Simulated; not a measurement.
# C2H6FInSi at 2 levels of theory: results, times and hardware

C2H6FInSi has 11 atoms, and is taken here as neutral and with spin multiplicity 3, which need not be its ground state. A run at the PBE0/def2-SVPD level (167 basis functions) needed 16 s, on 2 threads of an Arm Neoverse V1.

Neighbour distances include: In–C 2.33 Å, Si–F 1.68 Å, Si–C 1.83 to 1.87 Å, Si–H 1.49 Å. Single point, run with an electronic-structure code. Settings: def2-SVPD (167 functions); unrestricted; core potential. PBE0 took 16 s on 2 threads of an Arm Neoverse V1. Result: energy −658.76221 hartree.

Another geometry was used too. Neighbour distances include: In–C 2.46 Å, Si–F 1.72 Å, Si–C 1.85 to 1.90 Å, Si–H 1.47 Å. Single point, run with an electronic-structure code. Settings: def2-SVP (116 functions); unrestricted; no search from other starts; core potential. r²SCAN-D4 took 7.2 s on 2 threads of an Arm Neoverse V1. Result: energy −659.00476 hartree.

The PBE0/def2-SVPD run was launched with `dft run input.yaml --threads 2 --pin off --max-ram 4350MiB --events-out events.jsonl --progress --plain --runs-dir runs`.

Times are wall-clock times, each measured once on a shared host, where other jobs can slow it. The program was a development build of December 2026, and later builds may differ in speed. Unless noted, its times include a search for a lower state from other starts. The results hold for the settings shown, and need not be converged.
